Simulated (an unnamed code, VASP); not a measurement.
# What PBE and HSE06 cost for RaI2

The system is a crystal of composition RaI2. A run at the HSE06 level (3 atoms, 4×4×2 k mesh) finished in 19 min in VASP, with 1 MPI rank on an AMD EPYC 7R13 (Zen 3).

Cell: 3 atoms, space group P-3m1, edges of 5.353, 5.353 and 8.591 Å, angles of 90°, 90° and 120°, 71.06 Å³ per atom. Single points with forces and stress, run with VASP 6.6.1. Settings: no spin polarisation.

| Method | Basis | k mesh | Gap (eV) | Pressure (GPa) | Largest force (eV/Å) | Wall time | Hardware |
| --- | --- | --- | --- | --- | --- | --- | --- |
| PBE | PAW (I, Ra_sv), 500 eV | 6×6×4 | 3.99 | 0.0 | 0.001 | 94 s | 1 MPI rank, Intel Xeon |
| r²SCAN | PAW (I, Ra_sv), 550 eV | 6×6×4 | 4.65 | −0.1 | 0.002 | 3.6 min | 1 MPI rank, Intel Xeon |
| HSE06 | PAW (I, Ra_sv), 400 eV | 4×4×2 | 4.96 | −0.2 | 0.059 | 19 min | 1 MPI rank, AMD EPYC 7R13 (Zen 3) |

No ratio to PBE is drawn for r²SCAN or HSE06, since the runs differ in hardware or settings. The times of r²SCAN and HSE06 include a first step with PBE, which took 76 s and 23 s.

Starting cell: 3 atoms, space group P-3m1, edges of 5.582, 5.582 and 9.004 Å, angles of 90°, 90° and 120°, 80.98 Å³ per atom. Relaxations at fixed volume, run with the unnamed code. Settings: plane waves to 600 eV with PAW; no spin polarisation.

| Method | k mesh | Gap (eV) |
| --- | --- | --- |
| PBE | 4×4×2 | 4.08 |
| r²SCAN | 6×6×2 | 4.80 |

Each step of the HSE06 run was launched with `mpirun -np 1 vasp_std > vasp.out`.

Times are wall-clock times, each measured once on a host shared with other jobs, which makes it rough. Gaps are read on the k mesh, which can miss the band edges. The results hold for the settings shown, and need not be converged.
